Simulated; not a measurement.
How long does CCSD(T) take for C2H5FO2?

C2H5FO2 (SMILES OC(O)CF) has 10 atoms, and is taken here as neutral and with spin multiplicity 1. A run at the CCSD(T)/def2-TZVPP level (225 basis functions) took 2.0 min, on 4 threads of an Arm Neoverse V1.

Neighbour distances include: C–F 1.38 Å, C–O 1.39 to 1.40 Å, C–C 1.51 Å, O–H 0.96 to 0.97 Å. Single points, computed with an electronic-structure code. Each run used 4 threads of an Arm Neoverse V1.

Method     Basis                       Energy (hartree)  Correlation energy (hartree)  HOMO–LUMO gap (eV)  Dipole (D)  Wall time  Notes
PBE-D4     def2-TZVPP (225 functions)  −329.29744        –                             6.68                1.21        1.9 s      also forces
r²SCAN-D4  def2-TZVPP (225 functions)  −329.48785        –                             7.71                1.28        3.7 s      also forces
PBE0-D4    def2-TZVPP (225 functions)  −329.30512        –                             9.35                –           2.0 s
ωB97M-V    def2-TZVPP (225 functions)  −329.54255        –                             13.33               1.34        8.0 s      also forces
ωB97X-V    def2-TZVPP (225 functions)  −329.54352        –                             13.85               –           5.5 s
B2PLYP     def2-TZVPP (225 functions)  −329.42718        –                             –                   –           3.8 s      5 frozen orbitals
MP2        def2-QZVPP (435 functions)  −329.11615        −1.15396                      –                   –           26 s       5 frozen orbitals
CCSD(T)    def2-TZVPP (225 functions)  −329.07611        −1.12889                      –                   –           2.0 min    5 frozen orbitals

On like hardware and at like settings, r²SCAN-D4/def2-TZVPP took about 2.0 times as long as PBE-D4/def2-TZVPP, and ωB97M-V/def2-TZVPP about 4.3 times. No ratio to PBE-D4/def2-TZVPP is drawn for the other higher levels, since the runs differ in settings.

The CCSD(T)/def2-TZVPP run was launched with:
    dft run in.yaml --threads 4 --pin off --events-out ev --progress --plain --max-ram 10444MiB

Times are wall-clock times, each measured once on a host shared with other jobs, which makes it rough. The times of the program are those of a development build of December 2026. Unless noted, its times include a search for a lower state from other starts. Results belong to these settings; their convergence is not shown here.
